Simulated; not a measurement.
# How long does r²SCAN take for CKOP?

CKOP has 4 atoms, and is taken here as neutral and with spin multiplicity 1. A run at the r²SCAN-D4/def2-SVP level (70 basis functions) needed 3.9 s, on 1 thread of an AMD EPYC (Zen 3). Every run below took under ten seconds.

Neighbour distances include: K–P 3.73 Å, K–O 2.16 Å, K–C 2.48 Å, P–O 1.76 Å. Single points, run with an electronic-structure code. Hardware for each run: 1 thread of an AMD EPYC (Zen 3).

| Method | Basis | Energy (hartree) | Wall time | Notes |
| --- | --- | --- | --- | --- |
| r²SCAN-D4 | def2-SVP (70 functions) | −1054.11278 | 3.9 s | no search from other starts |
| HF | STO-3G (32 functions) | −1041.08261 | 0.60 s |  |

No cost ratio is given, since the runs differ in settings.

The r²SCAN-D4/def2-SVP run was launched with `dft run input.yaml --threads 1 --pin off --max-ram 2610MiB --events-out events.jsonl --progress --plain --runs-dir runs`.

Each time is the wall time of a single run on a host shared with other jobs, which makes it rough. The times of the program are those of a development build of December 2026. Unless noted, its times include a search for a lower state from other starts. The results hold for the settings shown, and need not be converged.
